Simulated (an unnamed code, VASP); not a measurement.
What PBE cost for Ge

The system is a crystal of composition Ge.

Starting cell: 2 atoms, space group Fd-3m, edges of 4.000 Å, angles of 60°, 22.64 Å³ per atom. Relaxations of cell and atoms, run with VASP 6.6.1. Settings: plane waves to 600 eV with PAW (Ge_d); no spin polarisation.

Method  k mesh    Relaxed volume (Å³/atom)  Gap (eV)  Wall time  Hardware
PBE     14×14×14  23.90                     none      2.9 min    1 MPI rank, Intel Xeon Platinum 8259CL (Cascade Lake)
PBEsol  14×14×14  22.84                     none      2.7 min    1 MPI rank, Intel Xeon Platinum 8259CL (Cascade Lake)
r²SCAN  14×14×14  22.89                     0.30      9.9 min    1 MPI rank, Intel Xeon Platinum 8259CL (Cascade Lake)
HF      4×4×4     23.57                     6.06      23 min     1 MPI rank, Intel Xeon 6975P-C (Granite Rapids)
HSE06   4×4×4     22.97                     0.82      52 min     1 MPI rank, Intel Xeon 6975P-C (Granite Rapids)
PBE0    4×4×4     22.90                     1.55      41 min     1 MPI rank, Intel Xeon Platinum 8559C (Emerald Rapids)

No ratio to PBE is drawn for r²SCAN, HSE06 or PBE0, since the runs differ in hardware or settings. The cell relaxes to 22.89 Å³ per atom with r²SCAN, against 23.90 with PBE. The times of r²SCAN, HF, HSE06 and PBE0 include a first step with PBE, which took 44 s, 4.3 s, 4.1 s and 5.9 s.

Another cell: 2 atoms, space group Fd-3m, edges of 3.973 Å, angles of 60°, 22.18 Å³ per atom. Single points, computed with the unnamed code. Settings: plane waves to 420 eV with PAW; no spin polarisation.

Method       k mesh    Gap (eV)  Notes
PBEsol       12×12×12  0.17      also bands on a path
HSE06        6×6×6     0.88      also bands on a path
G₀W₀@PBEsol  4×4×4     0.71      243 empty bands; screening to 180 eV; contour deformation

No ratio to PBEsol is drawn for HSE06 or G₀W₀@PBEsol, since the runs differ in hardware or settings. The 0.71 eV of G₀W₀@PBEsol is a quasiparticle gap; its starting point has 0.17 eV.

Cell: 2 atoms, space group Fd-3m, edges of 4.000 Å, angles of 60°, 22.64 Å³ per atom. Single points, computed with VASP 6.6.1. Settings: plane waves to 520 eV with PAW (Ge_d); no spin polarisation.

Method  k mesh    Gap (eV)  Pressure (GPa)  Wall time  Hardware                                             Notes
PBE     10×10×10  0.04      3.6             16 s       1 MPI rank, Intel Xeon 6975P-C (Granite Rapids)
r²SCAN  6×6×6     0.41      0.6             51 s       1 × NVIDIA H100 + 1 MPI rank, AMD EPYC 7R13 (Zen 3)  also fields on a grid

No cost ratio is given, since the runs differ in hardware and settings. The time of r²SCAN includes a first step with PBE, which took 19 s.

The cell is the same as just above. Single points with forces and stress, computed with the unnamed code. Settings: plane waves to 420 eV with PAW; no spin polarisation.

Method  k mesh  Gap (eV)  Pressure (GPa)  Notes
PBE     4×4×4   –         4.3             also fields on a grid
PBE0    6×6×6   1.40      0.8

The G₀W₀@PBEsol run was launched with:
    dft run input.yaml --threads 4 --pin off --max-ram 10240MiB --backend cpu --events-out ev --progress --plain --runs-dir out

Times are wall-clock times, each measured once on a shared host, where other jobs can slow it. Other jobs may have used the GPU too. The unnamed code was a development build of December 2026. Gaps are read on the k mesh, which can miss the band edges. The results hold for the settings shown, and need not be converged.
